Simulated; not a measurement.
# How long does HSE06 take for CsPb2Cl5?

The system is a periodic cell of composition CsPb2Cl5. A run at the HSE06 level (8 atoms, 4×2×2 k mesh) needed 5.2 min, on 4 threads of an Arm Neoverse V1. Every run below took under ten minutes.

Cell: 8 atoms, space group P1, edges of 5.577, 7.841 and 7.858 Å, angles of 95.8°, 92.3° and 109.2°, 40.25 Å³ per atom. Single points with forces, stress and bands on a path, run with an electronic-structure code. Settings: no spin polarisation. Each one ran with 4 threads of an Arm Neoverse V1.

| Method | Basis | k mesh | Gap (eV) | Pressure (GPa) | Largest force (eV/Å) | Wall time |
| --- | --- | --- | --- | --- | --- | --- |
| PBE | PAW, 420 eV | 6×4×4 | 3.53 | 0.6 | 0.092 | 34 s |
| r²SCAN | PAW, 500 eV | 6×4×4 | 3.95 | 0.0 | 0.004 | 51 s |
| HSE06 | PAW, 420 eV | 4×2×2 | 4.44 | 0.2 | 0.050 | 5.2 min |
| PBE0 | PAW, 420 eV | 4×2×2 | 5.15 | 0.1 | 0.050 | 5.1 min |

No ratio to PBE is drawn for r²SCAN, HSE06 or PBE0, since the runs differ in settings.

Starting cell: 8 atoms, space group P1, edges of 5.601, 7.936 and 8.049 Å, angles of 96.5°, 92.1° and 108.8°, 41.94 Å³ per atom. Relaxation of cell and atoms, run with an electronic-structure code. Settings: plane waves to 500 eV with PAW; a 4×4×4 k mesh; no spin polarisation. r²SCAN took 4.0 min on 4 threads of an Arm Neoverse V1. Result: relaxed volume 40.25 Å³/atom, gap 3.95 eV.

The HSE06 run was launched with `dft run input.yaml --threads 4 --pin off --max-ram 5529MiB --backend cpu --events-out ev --progress --plain --runs-dir out`.

Each time is the wall time of a single run on a host shared with other jobs, which makes it rough. The program was a development build of December 2026, and later builds may differ in speed. Gaps are read on the k mesh, which can miss the band edges. The results hold for the settings shown, and need not be converged.
